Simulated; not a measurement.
# The cost of calculations on C12H21Cl5

C12H21Cl5 (SMILES CCC(Cl)CC(Cl)CC(Cl)CC(Cl)CC(C)Cl) has 38 atoms, and is taken here as neutral and with spin multiplicity 3, which need not be its ground state. A run at the PBE0-D4/def2-TZVP level (683 basis functions) needed 9.0 s, on one NVIDIA H100 GPU and 2 threads of an AMD EPYC 7R13 (Zen 3). Every run below took under ten seconds.

Neighbour distances: C–Cl 1.82 to 1.83 Å, C–C 1.52 to 1.53 Å, C–H 1.10 to 1.11 Å. Single points, run with an electronic-structure code. Settings: def2-TZVP (683 functions); unrestricted; no search from other starts; density fitting. Each one ran with one NVIDIA H100 GPU and 2 threads of an AMD EPYC 7R13 (Zen 3).

| Method | Energy (hartree) | Wall time | Notes |
| --- | --- | --- | --- |
| PBE-D4 | −2769.44149 | 7.5 s | started from an earlier run |
| PBE0-D4 | −2769.67812 | 9.0 s |  |

No cost ratio is given, since the runs differ in settings.

The PBE0-D4 run was launched with `dft run in.yaml --threads 2 --pin off --events-out ev --progress --plain --max-ram 22528MiB --backend cuda --devices 0, --max-vram 18GiB`.

Each time is the wall time of a single run on a host shared with other jobs, which makes it rough. Other jobs may have used the GPU too. The program was a development build of December 2026, and later builds may differ in speed. Results belong to these settings; their convergence is not shown here.
